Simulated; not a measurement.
# Timings for Ge2Si: PBE, CCSDT(Q) and more

Ge2Si has 3 atoms, and is taken here as neutral and with spin multiplicity 3, which need not be its ground state. A run at the CCSDT(Q)/cc-pVDZ level (72 basis functions) finished in 5.5 min, on 1 thread of an Arm Neoverse V1. Every run below took under ten minutes.

Neighbour distances: Ge–Si 2.29 Å. Single points, run with an electronic-structure code. Each run used 1 thread of an Arm Neoverse V1.

| Method | Basis | Energy (hartree) | Correlation energy (hartree) | Dipole (D) | Wall time | Notes |
| --- | --- | --- | --- | --- | --- | --- |
| PBE | cc-pVDZ (72 functions) | −4442.58287 | – | – | 34 s | unrestricted |
| r²SCAN | cc-pVDZ (72 functions) | −4443.29703 | – | 0.02 | 2.2 min | unrestricted; also forces |
| HF | cc-pVDZ (72 functions) | −4439.51937 | – | – | 39 s | unrestricted |
| B3LYP | cc-pVDZ (72 functions) | −4443.45616 | – | – | 35 s | unrestricted |
| HSE06 | cc-pVDZ (72 functions) | −4442.69777 | – | – | 54 s | unrestricted |
| r²SCANh | cc-pVDZ (72 functions) | −4443.27791 | – | – | 1.8 min | unrestricted |
| B2PLYP | cc-pVDZ (72 functions) | −4442.38491 | – | – | 25 s | 33 frozen orbitals; unrestricted |
| MP2 | STO-3G (45 functions) | −4388.97917 | −0.09202 | – | 8.5 s | 33 frozen orbitals; restricted open-shell; also forces |
| RPA@PBE | cc-pVDZ (72 functions) | −4439.87073 | −0.40509 | – | 39 s | 33 frozen orbitals; unrestricted |
| MRCISD+Q(10,10) | cc-pVDZ (72 functions) | −4439.78171 | – | – | 82 s | frozen core; restricted open-shell |
| BCCD(T) | cc-pVDZ (72 functions) | −4439.77423 | −0.26417 | – | 2.1 min | 33 frozen orbitals; restricted open-shell |
| CCSDT(Q) | cc-pVDZ (72 functions) | −4439.78299 | −0.26362 | – | 5.5 min | 33 frozen orbitals; unrestricted |

No ratio to PBE/cc-pVDZ is drawn for the higher levels, because of different settings or searches for a lower state. ⟨S²⟩ of the unrestricted determinant reaches 2.53, against 2.00 for a pure spin state. The T1 diagnostic reaches 0.090, so coupled cluster is less dependable here than usual.

The CCSDT(Q)/cc-pVDZ run was launched with `dft run in.yaml --threads 1 --pin off --events-out ev --progress --plain --max-ram 2393MiB`.

Each time is the wall time of a single run on a host shared with other jobs, which makes it rough. The times of the program are those of a development build of December 2026. Unless noted, its times include a search for a lower state from other starts. The results hold for the settings shown, and need not be converged.
